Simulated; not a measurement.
# The cost of calculations on C4H6Mg

C4H6Mg (SMILES CCC#[C][MgH]) has 11 atoms, and is taken here as neutral and with spin multiplicity 3, which need not be its ground state. A run at the PBE0/def2-TZVPD level (237 basis functions) needed 2.5 min, on 2 threads of an Intel Xeon at 2.7 GHz.

Neighbour distances: Mg–C 2.02 Å, C–C 1.23 to 1.54 Å, Mg–H 1.69 Å, C–H 1.10 Å. Single point, computed with an electronic-structure code. Settings: def2-TZVPD (237 functions); unrestricted. PBE0 took 2.5 min on 2 threads of an Intel Xeon at 2.7 GHz. Result: energy −355.62879 hartree.

Another geometry was used too. Neighbour distances: Mg–C 2.05 Å, C–C 1.21 to 1.53 Å, Mg–H 1.62 Å, C–H 1.09 to 1.10 Å. Single point, computed with an electronic-structure code. Settings: def2-SVP (104 functions); unrestricted; no search from other starts. r²SCAN-D4 took 35 s on 2 threads of an Intel Xeon at 2.7 GHz. Result: energy −355.55939 hartree.

The PBE0/def2-TZVPD run was launched with `dft run input.yaml --threads 2 --pin off --max-ram 4350MiB --events-out events.jsonl --progress --plain --runs-dir runs`.

Each time is the wall time of a single run on a shared host, where other jobs can slow it. The program was a development build of December 2026, and later builds may differ in speed. Unless noted, its times include a search for a lower state from other starts. The results hold for the settings shown, and need not be converged.
